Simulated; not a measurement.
# C2H3BrFSi at 2 levels of theory: results, times and hardware

C2H3BrFSi (SMILES F[SiH][CH][CH]Br) has 8 atoms, and is taken here as neutral and with spin multiplicity 2. A run at the r²SCAN-D4/def2-SVP level (107 basis functions) took 4.2 s, on 2 threads of an Arm Neoverse V2. Every run below took under ten seconds.

Neighbour distances include: C–Br 1.89 Å, Si–F 1.61 Å, Si–C 1.82 Å, C–C 1.35 Å. Single points, run with an electronic-structure code. Settings: unrestricted. Each run used 2 threads of an Arm Neoverse V2.
- r²SCAN-D4 (def2-SVP, 107 functions; no search from other starts): 4.2 s; energy −3040.82547 hartree
- HF (STO-3G, 45 functions): 0.38 s; energy −3004.80007 hartree

No ratio is drawn from the two times, since the runs differ in settings. ⟨S²⟩ of the unrestricted determinant reaches 1.07, against 0.75 for a pure spin state.

The r²SCAN-D4/def2-SVP run was launched with `dft run input.yaml --threads 2 --pin off --max-ram 4350MiB --events-out events.jsonl --progress --plain --runs-dir runs`.

Each time is the wall time of a single run on a shared host, where other jobs can slow it. The times of the program are those of a development build of December 2026. Unless noted, its times include a search for a lower state from other starts. The results hold for the settings shown, and need not be converged.
